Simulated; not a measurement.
The cost of calculations on Cd2I3

Cd2I3 has 5 atoms, and is taken here as neutral and with spin multiplicity 2. A run at the RPA@PBE/def2-TZVP level (230 basis functions) needed 27 s, on 4 threads of an Arm Neoverse V1, building on an earlier run.

Neighbour distances: I–I 3.38 Å, Cd–I 2.64 to 2.83 Å, Cd–Cd 2.96 Å. Single points, run with an electronic-structure code. Settings: def2-TZVP (230 functions); unrestricted; no search from other starts; core potential; started from an earlier run. Each run used 4 threads of an Arm Neoverse V1.

Method     Energy (hartree)  Correlation energy (hartree)  Dipole (D)  Wall time  Notes
LDA        −1226.97566       –                             –           3.6 s
PBE-D4     −1228.78157       –                             3.27        8.0 s      also forces
B97M-V     −1228.74030       –                             –           29 s
r²SCAN-D4  −1229.26320       –                             –           18 s
HF         −1223.85226       –                             –           15 s
PBE0-D4    −1228.83286       –                             –           15 s
MP2        −1226.33773       −2.48547                      –           23 s       12 frozen orbitals
RPA@PBE    −1226.90298       −3.12773                      –           27 s       12 frozen orbitals

No ratio to PBE-D4 is drawn for the higher levels, since the runs differ in settings.

The RPA@PBE run was launched with:
    dft run in.yaml --threads 4 --pin off --events-out ev --progress --plain --max-ram 4787MiB

Times are wall-clock times, each measured once on a shared host, where other jobs can slow it. The times of the program are those of a development build of December 2026. The results hold for the settings shown, and need not be converged.
